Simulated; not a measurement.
# What PBE and r²SCAN cost for Ag2ZnSnTe4

The system is a crystal of composition Ag2ZnSnTe4. A run at the r²SCAN level (8 atoms, 6×6×6 k mesh) took 71 s, on 2 threads of an Arm Neoverse V1. Every run below took under five minutes.

Cell: 8 atoms, space group I-4, edges of 7.714 Å, angles of 130.7°, 130.7° and 72.2°, 32.19 Å³ per atom. Single points with forces and stress, run with an electronic-structure code. Settings: a 6×6×6 k mesh; no spin polarisation. Each one ran with 2 threads of an Arm Neoverse V1.
- PBE (plane waves to 420 eV with PAW; also bands on a path): 49 s; gap 0.08 eV, pressure 1.2 GPa, largest force 0.152 eV/Å
- r²SCAN (plane waves to 500 eV with PAW): 71 s; gap 0.42 eV, pressure 0.0 GPa, largest force 0.000 eV/Å

No ratio is drawn from the two times, since the runs differ in settings.

Starting cell: 8 atoms, space group I-4, edges of 7.656 Å, angles of 131.1°, 131.1° and 71.6°, 31.14 Å³ per atom. Relaxation of cell and atoms, computed with an electronic-structure code. Settings: plane waves to 500 eV with PAW; a 6×6×6 k mesh; no spin polarisation. r²SCAN+rVV10 took 3.6 min on 4 threads of an Arm Neoverse V1. Result: relaxed volume 31.58 Å³/atom, gap 0.43 eV.

The r²SCAN run was launched with `dft run input.yaml --threads 2 --pin off --max-ram 3686MiB --backend cpu --events-out ev --progress --plain --runs-dir out`.

Times are wall-clock times, each measured once on a host shared with other jobs, which makes it rough. The program was a development build of December 2026, and later builds may differ in speed. Gaps are read on the k mesh, which can miss the band edges. The results hold for the settings shown, and need not be converged.
